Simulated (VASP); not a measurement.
# Ti11Sn13O48 at 2 levels of theory: results, times and hardware

The system is a periodic cell of composition Ti11Sn13O48. A run at the HSE06 level (72 atoms, 1×1×1 k mesh) finished in 8.9 min in VASP, on one NVIDIA H100 GPU and 1 MPI rank on an AMD EPYC 7R13 (Zen 3).

Cell: 72 atoms, space group P1, edges of 9.399, 9.407 and 9.254 Å, angles of 90°, 11.36 Å³ per atom. Single points with forces and stress, computed with VASP 6.6.1. Settings: plane waves to 520 eV with PAW (O, Sn_d, Ti_sv); no spin polarisation.

| Method | k mesh | Gap (eV) | Pressure (GPa) | Largest force (eV/Å) | Wall time | Hardware | Notes |
| --- | --- | --- | --- | --- | --- | --- | --- |
| PBEsol | 1×1×1 shifted | 2.64 | 0.6 | 0.067 | 16 min | 1 MPI rank, Intel Xeon Platinum 8481C (Sapphire Rapids) | also fields on a grid |
| HSE06 | 1×1×1 | 3.84 | −1.7 | 0.376 | 8.9 min | 1 × NVIDIA H100 + 1 MPI rank, AMD EPYC 7R13 (Zen 3) | PRECFOCK = Fast |

No ratio is drawn from the two times, since the runs differ in hardware and settings. The time of HSE06 includes a first step with PBE, which took 85 s.

Each step of the HSE06 run was launched with `mpirun -np 1 vasp_gam > vasp.out`.

Times are wall-clock times, each measured once on a shared host, where other jobs can slow it. Other jobs may have used the GPU too. Gaps are read on the k mesh, which can miss the band edges. The results hold for the settings shown, and need not be converged.
